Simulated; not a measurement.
# Timings for CH5BOSi: PBE, CCSD(T) and more

CH5BOSi has 9 atoms, and is taken here as neutral and with spin multiplicity 1. A run at the CCSD(T)/def2-TZVPP level (205 basis functions) took 3.0 min, on 2 threads of an AMD EPYC 7571. Every run below took under five minutes.

Neighbour distances include: Si–C 1.92 Å, B–Si 1.94 Å, B–O 1.34 Å, B–C 1.55 Å. Single points, computed with an electronic-structure code. Settings: def2-TZVPP (205 functions). Hardware for each run: 2 threads of an AMD EPYC 7571.
- PBE-D4: 7.0 s; energy −430.41409 hartree
- r²SCAN-D4: 13 s; energy −430.63111 hartree
- B3LYP-D4: 7.5 s; energy −430.77395 hartree
- PBE0-D4: 8.5 s; energy −430.45281 hartree, HOMO–LUMO gap 5.50 eV
- ωB97M-V: 23 s; energy −430.65381 hartree
- CCSD(T) (8 frozen orbitals): 3.0 min; energy −429.99907 hartree, correlation energy −0.68963 hartree

On like hardware and at like settings, r²SCAN-D4 took about 1.8 times as long as PBE-D4, ωB97M-V about 3.3 times and CCSD(T) about 26 times.

The CCSD(T) run was launched with `dft run in.yaml --threads 2 --pin off --events-out ev --progress --plain --max-ram 4352MiB`.

Times are wall-clock times, each measured once on a shared host, where other jobs can slow it. The times of the program are those of a development build of December 2026. Unless noted, its times include a search for a lower state from other starts. The results hold for the settings shown, and need not be converged.
